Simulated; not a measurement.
# Timings for C5H6N2Se: r²SCAN, CCSD(T) and more

C5H6N2Se (SMILES CC=Cc1ncn[se]1) has 14 atoms, and is taken here as neutral and with spin multiplicity 1. A run at the CCSD(T)/def2-SVP level (160 basis functions) took 68 s, on 4 threads of an Arm Neoverse V1. Every run below took under five minutes.

Neighbour distances include: N–Se 1.80 Å, C–Se 1.88 Å, C–N 1.31 to 1.36 Å, C–C 1.34 to 1.49 Å. Single points, run with an electronic-structure code. Hardware for each run: 4 threads of an Arm Neoverse V1.
- MP2 (def2-TZVPP, 349 functions; 16 frozen orbitals): 14 s; energy −2703.12009 hartree, correlation energy −1.47321 hartree
- CCSD(T) (def2-SVP, 160 functions; 16 frozen orbitals): 68 s; energy −2702.31527 hartree, correlation energy −1.31226 hartree

No ratio is drawn from the two times, since the runs differ in settings.

Another geometry was used too. Neighbour distances include: N–Se 1.78 Å, C–Se 1.91 Å, C–N 1.30 to 1.34 Å, C–C 1.34 to 1.48 Å. Single point, run with an electronic-structure code. Settings: def2-SVP (160 functions); no search from other starts. r²SCAN-D4 took 2.4 s on 4 threads of an Arm Neoverse V1. Result: energy −2704.47679 hartree.

The CCSD(T)/def2-SVP run was launched with `dft run input.yaml --threads 4 --pin off --max-ram 7830MiB --events-out events.jsonl --progress --plain --runs-dir runs`.

Times are wall-clock times, each measured once on a host shared with other jobs, which makes it rough. The times of the program are those of a development build of December 2026. Unless noted, its times include a search for a lower state from other starts. The results hold for the settings shown, and need not be converged.
